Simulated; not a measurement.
# GaAlHO: results and run times by method

GaAlHO has 4 atoms, and is taken here as neutral and with spin multiplicity 4, which need not be its ground state. A run at the CCSDT(Q)/cc-pVDZ level (64 basis functions) took 2.4 min, on 1 thread of an Intel Xeon at 2.5 GHz. Every run below took under five minutes.

Neighbour distances: Ga–Al 2.30 Å, Ga–O 1.72 Å, O–H 0.95 Å. Single points, computed with an electronic-structure code. Settings: cc-pVDZ (64 functions); unrestricted. Hardware for each run: 1 thread of an Intel Xeon at 2.5 GHz.

| Method | Energy (hartree) | Correlation energy (hartree) | Dipole (D) | Wall time | Notes |
| --- | --- | --- | --- | --- | --- |
| BLYP | −2243.05545 | – | – | 3.7 s |  |
| PBE | −2242.49623 | – | – | 3.8 s |  |
| r²SCAN | −2242.93253 | – | 1.23 | 12 s | also forces |
| HF | −2240.54015 | – | – | 13 s |  |
| B3LYP | −2243.06266 | – | – | 7.0 s |  |
| ωB97M-V | −2242.85176 | – | 1.10 | 29 s | also forces |
| ωB97X-V | −2242.73619 | – | – | 23 s |  |
| B2PLYP | −2242.39772 | – | – | 15 s | 20 frozen orbitals |
| MP2 | −2240.80363 | −0.26349 | – | 7.5 s | 20 frozen orbitals |
| RPA@PBE | −2240.94517 | −0.44642 | – | 7.5 s | 20 frozen orbitals |
| CCSD(T) | −2256.31123 | −0.29157 | – | 36 s | 20 frozen orbitals; scalar-relativistic; also forces |
| CCSDT(Q) | −2240.83386 | −0.29370 | – | 2.4 min | 20 frozen orbitals |

No ratio to PBE is drawn for the higher levels, because of different settings or searches for a lower state. A busy host probably lengthened the run of HF.

The CCSDT(Q) run was launched with `dft run in.yaml --threads 1 --pin off --events-out ev --progress --plain --max-ram 2393MiB`.

Each time is the wall time of a single run on a host shared with other jobs, which makes it rough. The times of the program are those of a development build of December 2026. Unless noted, its times include a search for a lower state from other starts. The results hold for the settings shown, and need not be converged.
